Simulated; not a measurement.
# Timings for CH7AlSn: HF and r²SCAN

CH7AlSn has 10 atoms, and is taken here as neutral and with spin multiplicity 1. A run at the r²SCAN-D4/def2-SVP level (93 basis functions) needed 1.5 s, on 2 threads of an Intel Xeon at 2.7 GHz. Every run below took under ten seconds.

Neighbour distances: Al–Sn 2.52 Å, Sn–H 1.83 to 1.84 Å, Al–H 1.59 Å, C–H 1.08 to 1.09 Å. No bond of normal length joins CH4 and AlSnH3, which come within 2.54 Å. Single points, run with an electronic-structure code. Each run used 2 threads of an Intel Xeon at 2.7 GHz.

| Method | Basis | Energy (hartree) | Wall time | Notes |
| --- | --- | --- | --- | --- |
| r²SCAN-D4 | def2-SVP (93 functions) | −498.89425 | 1.5 s | no search from other starts; core potential |
| HF | STO-3G (48 functions) | −6243.65908 | 0.53 s |  |

No cost ratio is given, since the runs differ in settings.

The r²SCAN-D4/def2-SVP run was launched with `dft run input.yaml --threads 2 --pin off --max-ram 4350MiB --events-out events.jsonl --progress --plain --runs-dir runs`.

Times are wall-clock times, each measured once on a host shared with other jobs, which makes it rough. The times of the program are those of a development build of December 2026. Unless noted, its times include a search for a lower state from other starts. Results belong to these settings; their convergence is not shown here.
